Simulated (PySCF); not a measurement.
C7H8F4 at 2 levels of theory: results, times and hardware

C7H8F4 (SMILES FC1CC2CC(C(F)(F)F)C12) has 19 atoms, and is taken here as neutral and with spin multiplicity 1. An NMR calculation at the PBE0/pcSseg-1 level (227 basis functions) finished in 31 s in PySCF, on 2 threads of an Intel Xeon Platinum 8488C (Sapphire Rapids).

Neighbour distances: C–F 1.34 to 1.37 Å, C–C 1.50 to 1.56 Å, C–H 1.10 Å. NMR calculations, run with PySCF 2.14.0 (with in-house routines). Settings: density fitting. Each run used 2 threads of an Intel Xeon Platinum 8488C (Sapphire Rapids).

Method  Basis                     Mean C shielding (ppm)  Mean H shielding (ppm)  HOMO–LUMO gap (eV)  Wall time  Notes
KT2     pcSseg-2 (508 functions)  123.8                   28.11                   6.85                1.9 min
PBE0    pcSseg-1 (227 functions)  129.9                   28.47                   9.47                31 s       also field gradients and fields on a grid

No ratio is drawn from the two times, since the runs differ in settings.

Each time is the wall time of a single run on a host shared with other jobs, which makes it rough. Results belong to these settings; their convergence is not shown here.
